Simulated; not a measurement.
# What PBE and r²SCAN cost for Ca2AgPb

The system is a crystal of composition Ca2AgPb. A relaxation of cell and atoms at the r²SCAN level (4 atoms, 10×10×10 k mesh) needed 64 s, on 1 thread of an Arm Neoverse V1. Every run below took under five minutes.

Starting cell: 4 atoms, space group Fm-3m, edges of 5.365 Å, angles of 60°, 27.29 Å³ per atom. Relaxations of cell and atoms, run with an electronic-structure code. Settings: a 10×10×10 k mesh; no spin polarisation.
- PBE (plane waves to 420 eV with PAW): 21 s on 1 thread of an Arm Neoverse V2; relaxed volume 27.81 Å³/atom, no gap
- r²SCAN (plane waves to 500 eV with PAW): 64 s on 1 thread of an Arm Neoverse V1; relaxed volume 27.13 Å³/atom, no gap

No ratio is drawn from the two times, since the runs differ in hardware and settings.

The r²SCAN run was launched with `dft run input.yaml --threads 1 --pin off --max-ram 2560MiB --backend cpu --events-out ev --progress --plain --runs-dir out`.

Each time is the wall time of a single run on a shared host, where other jobs can slow it. The program was a development build of December 2026, and later builds may differ in speed. The results hold for the settings shown, and need not be converged.
